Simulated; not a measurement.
# The cost of calculations on Zr31InO63

The system is a supercell of composition Zr31InO63. A run at the HSE06 level (95 atoms, 1×1×1 k mesh) needed 9.0 min, on 8 threads of an Arm Neoverse V1. Every run below took under ten minutes.

Cell: 95 atoms, edges of 10.379, 10.483 and 10.758 Å, angles of 90°, 99.7° and 90°, 12.15 Å³ per atom. Single points with forces, run with an electronic-structure code. Settings: spin-polarised; total moment held. Hardware for each run: 8 threads of an Arm Neoverse V1.

| Method | Basis | k mesh | Gap (eV) | Largest force (eV/Å) | Net moment (μB) | Wall time |
| --- | --- | --- | --- | --- | --- | --- |
| PBE | PAW (an earlier set), 420 eV | 1×1×1 shifted | 0.78 | 0.035 | 1.00 | 58 s |
| r²SCAN | PAW (an earlier set), 500 eV | 1×1×1 | 1.12 | 0.150 | 1.00 | 48 s |
| HSE06 | PAW (an earlier set), 420 eV | 1×1×1 | 1.67 | 0.266 | 1.00 | 9.0 min |

No ratio to PBE is drawn for r²SCAN or HSE06, since the runs differ in settings.

The HSE06 run was launched with `dft run input.yaml --threads 8 --pin off --max-ram 19783MiB --backend cpu --events-out ev --progress --plain --runs-dir out`.

Each time is the wall time of a single run on a host shared with other jobs, which makes it rough. The program was a development build of December 2026, and later builds may differ in speed. With spin, its times can include a search for a lower state. Gaps lie between the cell's highest filled and lowest empty level on the k mesh. Results belong to these settings; their convergence is not shown here.
